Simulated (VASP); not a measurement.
# Timings for NaFe2O3: PBE, r²SCAN and more

The system is a crystal of composition NaFe2O3. A relaxation of cell and atoms at the r²SCAN level (6 atoms, 6×6×4 k mesh) took 91 min in VASP, with 1 MPI rank on an Intel Xeon.

Starting cell: 6 atoms, space group P-3m1, edges of 3.047, 3.047 and 7.778 Å, angles of 90°, 90° and 120°, 10.42 Å³ per atom. Relaxations of cell and atoms, computed with VASP 6.6.1. Further output: populations. Settings: spin-polarised.

| Method | Basis | k mesh | Relaxed volume (Å³/atom) | Gap (eV) | Net moment (μB) | Wall time | Hardware |
| --- | --- | --- | --- | --- | --- | --- | --- |
| PBE | PAW (Fe, Na_pv, O), 600 eV | 6×6×2 | 10.67 | none | 9.00 | 5.4 min | 1 MPI rank, Intel Xeon Platinum 8488C (Sapphire Rapids) |
| PBEsol | PAW (Fe, Na_pv, O), 600 eV | 6×6×4 | 10.24 | none | 8.97 | 13 min | 1 MPI rank, virtual AMD Turin |
| r²SCAN | PAW (Fe, Na_pv, O), 660 eV | 6×6×4 | 10.27 | none | 9.00 | 91 min | 1 MPI rank, Intel Xeon |

No ratio to PBE is drawn for r²SCAN, since the runs differ in hardware and settings. The time of r²SCAN includes a first relaxation with PBE, which took 23 min. A busy host probably lengthened the run of PBEsol.

Each step of the r²SCAN run was launched with `mpirun -np 1 vasp_std > vasp.out`.

Times are wall-clock times, each measured once on a shared host, where other jobs can slow it. Results belong to these settings; their convergence is not shown here.
